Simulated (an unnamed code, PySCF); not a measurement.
# C5H12NP: results and run times by method

C5H12NP (SMILES CNP(C)C1CC1) has 19 atoms, and is taken here as neutral and with spin multiplicity 1.

Neighbour distances include: P–N 1.73 Å, C–P 1.84 to 1.85 Å, C–N 1.46 Å, C–C 1.49 to 1.50 Å. Single points, computed with the unnamed code. Each run used 4 threads of an Arm Neoverse V1.
- r²SCAN-D4 (def2-SVP, 162 functions; no search from other starts): 3.3 s; energy −593.35219 hartree
- HF (STO-3G, 51 functions): 0.28 s; energy −584.65432 hartree

No ratio is drawn from the two times, since the runs differ in settings.

Neighbour distances include: P–N 1.73 Å, C–P 1.84 to 1.85 Å, C–N 1.46 Å, C–C 1.49 to 1.50 Å. NMR calculation with field gradients, run with PySCF 2.14.0 (with in-house routines). Settings: pcSseg-1 (186 functions); density fitting. PBE0 result: mean C shielding 170.7 ppm, mean H shielding 30.53 ppm, HOMO–LUMO gap 6.68 eV.

The r²SCAN-D4/def2-SVP run was launched with `dft run input.yaml --threads 4 --pin off --max-ram 7830MiB --events-out events.jsonl --progress --plain --runs-dir runs`.

Each time is the wall time of a single run on a shared host, where other jobs can slow it. The unnamed code was a development build of December 2026, and later builds may differ in speed. Unless noted, its times include a search for a lower state from other starts. Results belong to these settings; their convergence is not shown here.
